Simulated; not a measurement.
# CH5GaMgSe at 2 levels of theory: results, times and hardware

CH5GaMgSe (SMILES [CH3][Ga]1[MgH-][SeH+]1) has 9 atoms, and is taken here as neutral and with spin multiplicity 1. A run at the CCSD(T)/def2-SVP level (121 basis functions) needed 24 s, on 2 threads of an Arm Neoverse V2. Every run below took under a minute.

Neighbour distances include: Ga–Se 2.78 Å, Mg–Se 2.65 Å, Mg–Ga 2.66 Å, Ga–C 1.98 Å. Single points, computed with an electronic-structure code. Each one ran with 2 threads of an Arm Neoverse V2.
- MP2 (def2-TZVPP, 229 functions; 20 frozen orbitals): 6.6 s; energy −4564.40746 hartree, correlation energy −0.88258 hartree
- CCSD(T) (def2-SVP, 121 functions; 20 frozen orbitals): 24 s; energy −4563.54546 hartree, correlation energy −0.68379 hartree

No cost ratio is given, since the runs differ in settings.

The CCSD(T)/def2-SVP run was launched with `dft run input.yaml --threads 2 --pin off --max-ram 4350MiB --events-out events.jsonl --progress --plain --runs-dir runs`.

Each time is the wall time of a single run on a host shared with other jobs, which makes it rough. The times of the program are those of a development build of December 2026. Unless noted, its times include a search for a lower state from other starts. Results belong to these settings; their convergence is not shown here.
